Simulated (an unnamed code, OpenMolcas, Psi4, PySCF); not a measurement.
What PBE and CCSD(T) cost for OF2

OF2 (SMILES F[O+]F) has 3 atoms, and is taken here with a charge of +1 and with spin multiplicity 4, which need not be its ground state. A run at the CCSD(T)/cc-pVTZ level (90 basis functions) needed 41 s in the unnamed code, on 1 thread of an Arm Neoverse V1.

Neighbour distances: O–F 1.30 Å. Single points, computed with the unnamed code. Settings: unrestricted.

Method    Basis                   Energy (hartree)  Correlation energy (hartree)  Wall time  Hardware                   Notes
BLYP      cc-pVTZ (90 functions)  −274.04020        –                             19 s       1 thread, Arm Neoverse V1
PBE       cc-pVTZ (90 functions)  −273.79927        –                             19 s       1 thread, Arm Neoverse V1
r²SCAN    cc-pVTZ (90 functions)  −273.93285        –                             70 s       1 thread, Arm Neoverse V1
HF        cc-pVTZ (90 functions)  −272.91161        –                             4.5 s      1 thread, Arm Neoverse V1
B3LYP     cc-pVTZ (90 functions)  −274.02699        –                             10 s       1 thread, Arm Neoverse V1
HSE06     cc-pVTZ (90 functions)  −273.75846        –                             9.9 s      1 thread, Arm Neoverse V1
PBE0      cc-pVTZ (90 functions)  −273.76858        –                             10 s       1 thread, Arm Neoverse V1
PBE-QIDH  cc-pVTZ (90 functions)  −273.71277        –                             10 s       1 thread, Arm Neoverse V1  3 frozen orbitals
MP2       cc-pVTZ (90 functions)  −273.54778        −0.63618                      11 s       1 thread, Arm Neoverse V1  3 frozen orbitals
RPA@PBE   cc-pVTZ (90 functions)  −273.91939        −1.15508                      28 s       1 thread, Arm Neoverse V1  3 frozen orbitals
CCSD(T)   cc-pVTZ (90 functions)  −273.60322        −0.69161                      41 s       1 thread, Arm Neoverse V1  3 frozen orbitals
full CI   STO-3G (15 functions)   −269.33181        –                             0.58 s     1 thread, Arm Neoverse V2  3 frozen orbitals

No ratio to PBE/cc-pVTZ is drawn for the higher levels, because of different hardware or settings or searches for a lower state. MP2/cc-pVTZ gives 92 % of the correlation energy of CCSD(T)/cc-pVTZ.

The geometry is the same as above. Single points, computed with Psi4 1.11. Settings: cc-pVTZ (90 functions); unrestricted.

Method   Energy (hartree)  Correlation energy (hartree)  Hardware                                             Notes
revPBE   −273.97185        –                             1 thread, Intel Xeon 6975P-C (Granite Rapids)
M06-L    −273.99007        –                             1 thread, Intel Xeon 6975P-C (Granite Rapids)
HF       −272.85210        –                             1 thread, Intel Xeon Platinum 8259CL (Cascade Lake)  also forces
PBE0     −273.75916        –                             1 thread, Intel Xeon 6975P-C (Granite Rapids)
B2PLYP   −273.86816        –                             1 thread, AMD EPYC 7R43 (Zen 3)                      3 frozen orbitals; density fitting for correlation
MP2      −273.52716        −0.67506                      1 thread, Intel Xeon Platinum 8259CL (Cascade Lake)  3 frozen orbitals
MP3      −273.52840        −0.67630                      1 thread, Intel Xeon at 2.6 GHz (Ice Lake)           3 frozen orbitals
CCSD(T)  −273.59768        −0.74558                      1 thread, AMD EPYC 9R45 (Zen 5)                      3 frozen orbitals

⟨S²⟩ of the unrestricted determinant reaches 3.90, against 3.75 for a pure spin state. MP2 gives 91 % of the correlation energy of CCSD(T). The T1 diagnostic reaches 0.066, so coupled cluster is less dependable here than usual.

The geometry is the same as above. Single points, computed with PySCF 2.14.0. Settings: cc-pVTZ (90 functions); unrestricted. Hardware for each run: 1 thread of an Arm Neoverse N1.

Method   Energy (hartree)  Correlation energy (hartree)  Notes
PBE      −273.79927        –
r²SCAN   −273.93166        –
B3LYP    −274.02104        –
B2PLYP   −273.86813        –                             3 frozen orbitals
CCSD(T)  −273.59768        −0.74558                      3 frozen orbitals

⟨S²⟩ of the unrestricted determinant reaches 3.90, against 3.75 for a pure spin state. The T1 diagnostic reaches 0.046, so coupled cluster is less dependable here than usual.

The geometry is the same as above. Single points, computed with OpenMolcas 26.06. Settings: cc-pVTZ (90 functions); unrestricted. Each run used 1 thread of an Arm Neoverse V1.

Method  Energy (hartree)
PBE     −273.79927
r²SCAN  −273.93285
HF      −272.85210
PBE0    −273.75916

⟨S²⟩ of the unrestricted determinant reaches 3.90, against 3.75 for a pure spin state.

The CCSD(T)/cc-pVTZ (unnamed code) run was launched with:
    dft run job.yaml --threads 1 --pin off --max-ram 3480MiB --events-out events.jsonl --progress --plain --runs-dir runs

Times are wall-clock times, each measured once on a shared host, where other jobs can slow it. The unnamed code was a development build of December 2026, and later builds may differ in speed. Unless noted, its times include a search for a lower state from other starts. The results hold for the settings shown, and need not be converged.
